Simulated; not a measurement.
# C3H4ClFSi at 2 levels of theory: results, times and hardware

C3H4ClFSi (SMILES FCC#C[SiH2]Cl) has 10 atoms, and is taken here as neutral and with spin multiplicity 1. A run at the r²SCAN-D4/def2-SVP level (112 basis functions) finished in 2.8 s, on 2 threads of an Intel Xeon at 2.7 GHz. Every run below took under ten seconds.

Neighbour distances include: Si–Cl 2.02 Å, Si–C 1.85 Å, C–F 1.38 Å, C–C 1.20 to 1.45 Å. Single points, run with an electronic-structure code. Each run used 2 threads of an Intel Xeon at 2.7 GHz.
- r²SCAN-D4 (def2-SVP, 112 functions; no search from other starts): 2.8 s; energy −965.66736 hartree
- HF (STO-3G, 42 functions): 0.37 s; energy −952.74794 hartree

No cost ratio is given, since the runs differ in settings.

The r²SCAN-D4/def2-SVP run was launched with `dft run input.yaml --threads 2 --pin off --max-ram 4350MiB --events-out events.jsonl --progress --plain --runs-dir runs`.

Times are wall-clock times, each measured once on a host shared with other jobs, which makes it rough. The times of the program are those of a development build of December 2026. Unless noted, its times include a search for a lower state from other starts. The results hold for the settings shown, and need not be converged.
